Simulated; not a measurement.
Timings for SnGe15: PBE and r²SCAN

The system is a periodic cell of composition SnGe15. A relaxation of the atoms and part of the cell at the r²SCAN level (32 atoms, 4×4×8 k mesh) took 12 min, on 8 threads of an Intel Xeon Platinum 8375C (Ice Lake).

Starting cell: 32 atoms, space group P-4m2, edges of 11.360, 11.360 and 5.680 Å, angles of 90°, 22.91 Å³ per atom. Relaxations of the atoms and part of the cell, run with an electronic-structure code. Further output: fields on a grid. Settings: a 4×4×8 k mesh; no spin polarisation.

Method  Basis        Relaxed volume (Å³/atom)  Gap (eV)  Wall time  Hardware
PBE     PAW, 420 eV  24.64                     none      17 min     8 threads, Arm Neoverse V1
r²SCAN  PAW, 500 eV  23.56                     0.09      12 min     8 threads, Intel Xeon Platinum 8375C (Ice Lake)

No ratio is drawn from the two times, since the runs differ in hardware and settings.

The r²SCAN run was launched with:
    dft run input.yaml --threads 8 --pin off --max-ram 16384MiB --backend cpu --events-out ev --progress --plain --runs-dir out

Times are wall-clock times, each measured once on a shared host, where other jobs can slow it. The program was a development build of December 2026, and later builds may differ in speed. Gaps are read on the k mesh, which can miss the band edges. The results hold for the settings shown, and need not be converged.
